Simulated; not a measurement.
# How long does B3LYP take for AlSiH6OF?

AlSiH6OF has 10 atoms, and is taken here as neutral and with spin multiplicity 1. A geometry optimisation at the B3LYP/def2-SVP level (94 basis functions) took 54 s, on 2 threads of an Arm Neoverse V1. Every run below took under a minute.

Neighbour distances at the start include: Si–O 1.66 Å, Al–O 1.76 Å, Si–H 1.49 Å, Al–H 1.57 to 1.58 Å. No bond of normal length joins AlSiH5O and HF, which come within 2.20 Å. Geometry optimisation, computed with an electronic-structure code. Settings: def2-SVP (94 functions). B3LYP took 54 s on 2 threads of an Arm Neoverse V1. Result: energy −710.44900 hartree, dipole 5.05 D.

Neighbour distances at the start include: Si–O 1.69 Å, Al–O 1.73 Å, Si–H 1.50 to 1.51 Å, Al–H 1.60 Å. No bond of normal length joins AlSiH5O and HF, which come within 2.20 Å. Geometry optimisation, computed with an electronic-structure code. Settings: def2-SVP (94 functions). PBE took 17 s on 2 threads of an Arm Neoverse V1. Result: energy −709.87418 hartree, dipole 2.94 D.

The B3LYP run was launched with `dft run input.yaml --threads 2 --pin off --max-ram 3072MiB --backend cpu --events-out ev --progress --plain --runs-dir out`.

Times are wall-clock times, each measured once on a host shared with other jobs, which makes it rough. The times of the program are those of a development build of December 2026. Unless noted, its times include a search for a lower state from other starts. Results belong to these settings; their convergence is not shown here.
